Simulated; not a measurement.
# B8N8: results and run times by method

The system is a sheet of composition B8N8. A relaxation of the atoms at the r²SCAN+rVV10 level (16 atoms, 12×12×1 k mesh) finished in 4.5 min, on 4 threads of an Arm Neoverse N1.

Starting cell: 16 atoms, edges of 2.501, 2.501 and 40.106 Å, angles of 90°, 90° and 120°. Relaxation of the atoms, computed with an electronic-structure code. Settings: plane waves to 560 eV with PAW; a 12×12×1 k mesh; no spin polarisation. r²SCAN+rVV10 took 4.5 min on 4 threads of an Arm Neoverse N1. Result: gap 4.77 eV.

Another structure of this composition, at the start: 16 atoms, edges of 2.507, 2.507 and 40.471 Å, angles of 90°, 90° and 120°. Relaxation of the atoms, run with an electronic-structure code. Settings: plane waves to 560 eV with PAW; a 12×12×1 k mesh; no spin polarisation. PBE-D3(BJ) took 1.7 min on 4 threads of an Arm Neoverse N1. Result: gap 4.27 eV.

The r²SCAN+rVV10 run was launched with `dft run input.yaml --threads 4 --pin off --max-ram 8192MiB --backend cpu --events-out ev --progress --plain --runs-dir out`.

Times are wall-clock times, each measured once on a shared host, where other jobs can slow it. The times of the program are those of a development build of December 2026. Gaps are read on the k mesh, which can miss the band edges. Results belong to these settings; their convergence is not shown here.
